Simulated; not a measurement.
NaLiF at 2 levels of theory: results, times and hardware

NaLiF has 3 atoms, and is taken here with a charge of +1 and with spin multiplicity 1. A run at the PBE0-D4/def2-TZVPD level (92 basis functions) took 2.9 s, on 1 thread of an Arm Neoverse N1.

No bond of normal length joins Li, F and Na, which come within 3.90 Å. Single point with forces, run with an electronic-structure code. Settings: def2-TZVPD (92 functions). PBE0-D4 took 2.9 s on 1 thread of an Arm Neoverse N1. Result: energy −269.24374 hartree.

Another geometry was used too. No bond of normal length joins Li, Na and F, which come within 3.33 Å. Single point with forces, computed with an electronic-structure code. Settings: def2-TZVPD (92 functions). HF took 0.60 s on 1 thread of an Arm Neoverse V2. Result: energy −268.46056 hartree.

The PBE0-D4 run was launched with:
    dft run input.yaml --threads 1 --pin off --max-ram 2560MiB --backend cpu --events-out ev --progress --plain --runs-dir out

Times are wall-clock times, each measured once on a shared host, where other jobs can slow it. The times of the program are those of a development build of December 2026. Unless noted, its times include a search for a lower state from other starts. The results hold for the settings shown, and need not be converged.
